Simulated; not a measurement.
# How long does HSE06 take for Cu3Ge?

The system is a crystal of composition Cu3Ge. A run at the HSE06 level (8 atoms, 6×6×4 k mesh) finished in 58 s, on 8 threads of an Intel Xeon Platinum 8375C (Ice Lake).

Cell: 8 atoms, space group P6_3/mmc, edges of 5.213, 5.213 and 4.156 Å, angles of 90°, 90° and 120°, 12.23 Å³ per atom. Single points with forces and stress, computed with an electronic-structure code. Settings: no spin polarisation.

| Method | Basis | k mesh | Gap (eV) | Pressure (GPa) | Largest force (eV/Å) | Wall time | Hardware |
| --- | --- | --- | --- | --- | --- | --- | --- |
| PBEsol | PAW (an earlier set), 420 eV | 3×3×4 | none | 0.3 | 0.070 | 1.9 s | 4 threads, Arm Neoverse V2 |
| r²SCAN | PAW (an earlier set), 500 eV | 9×9×8 | none | 2.1 | 0.007 | 12 s | 4 threads, Intel Xeon Platinum 8488C (Sapphire Rapids) |
| HSE06 | PAW (an earlier set), 420 eV | 6×6×4 | none | 5.7 | 0.058 | 58 s | 8 threads, Intel Xeon Platinum 8375C (Ice Lake) |

No ratio to PBEsol is drawn for r²SCAN or HSE06, since the runs differ in hardware and settings.

Starting cell: 8 atoms, space group P6_3/mmc, edges of 5.235, 5.235 and 4.165 Å, angles of 90°, 90° and 120°, 12.36 Å³ per atom. Relaxations of cell and atoms, run with an electronic-structure code. Settings: a 9×9×8 k mesh; no spin polarisation.

| Method | Basis | Relaxed volume (Å³/atom) | Gap (eV) | Wall time | Hardware |
| --- | --- | --- | --- | --- | --- |
| PBE-D3(BJ) | PAW (an earlier set), 420 eV | 12.23 | none | 15 s | 4 threads, AMD EPYC 9R45 (Zen 5) |
| r²SCAN | PAW (an earlier set), 500 eV | 12.40 | none | 93 s | 4 threads, AMD EPYC 7R43 (Zen 3) |

No cost ratio is given, since the runs differ in hardware and settings.

The HSE06 run was launched with `dft run input.yaml --threads 8 --pin off --max-ram 22528MiB --backend cpu --events-out ev --progress --plain --runs-dir out`.

Each time is the wall time of a single run on a host shared with other jobs, which makes it rough. The times of the program are those of a development build of December 2026. The 3×3×4 mesh is coarse, and a denser one would cost more. The results hold for the settings shown, and need not be converged.
